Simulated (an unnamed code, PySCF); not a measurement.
# What r²SCAN and CCSD(T) cost for C4H8Si2

C4H8Si2 has 14 atoms, and is taken here as neutral and with spin multiplicity 1. A run at the CCSD(T)/def2-SVP level (132 basis functions) finished in 15 s in the unnamed code, on 4 threads of an Arm Neoverse V1.

Neighbour distances include: Si–Si 2.66 Å, Si–C 1.84 to 1.92 Å, C–C 1.23 Å, Si–H 1.50 to 1.51 Å. Single points, computed with the unnamed code. Hardware for each run: 4 threads of an Arm Neoverse V1.

| Method | Basis | Energy (hartree) | Correlation energy (hartree) | Wall time | Notes |
| --- | --- | --- | --- | --- | --- |
| MP2 | def2-TZVPP (320 functions) | −734.91166 | −0.88589 | 10 s | 14 frozen orbitals |
| CCSD(T) | def2-SVP (132 functions) | −734.46032 | −0.81542 | 15 s | 14 frozen orbitals |

No ratio is drawn from the two times, since the runs differ in settings.

Another geometry was used too. Neighbour distances include: Si–Si 2.77 Å, Si–C 1.85 to 1.92 Å, C–C 1.20 Å, Si–H 1.46 to 1.47 Å. TDDFT calculation with polarisability and fields on a grid, run with PySCF 2.14.0 (with in-house routines). Settings: def2-SVPD (192 functions); density fitting; PBE0 (6 singlets and 2 triplets). Result: lowest singlet excitation 5.81 eV, HOMO–LUMO gap 7.29 eV.

Another geometry was used too. Neighbour distances include: Si–Si 2.77 Å, Si–C 1.85 to 1.92 Å, C–C 1.20 Å, Si–H 1.47 Å. Single point, run with the unnamed code. Settings: def2-SVP (132 functions); no search from other starts. r²SCAN-D4 took 1.8 s on 4 threads of an Arm Neoverse V1. Result: energy −735.71634 hartree.

The CCSD(T)/def2-SVP run was launched with `dft run input.yaml --threads 4 --pin off --max-ram 7830MiB --events-out events.jsonl --progress --plain --runs-dir runs`.

Times are wall-clock times, each measured once on a host shared with other jobs, which makes it rough. The unnamed code was a development build of December 2026, and later builds may differ in speed. Unless noted, its times include a search for a lower state from other starts. The results hold for the settings shown, and need not be converged.
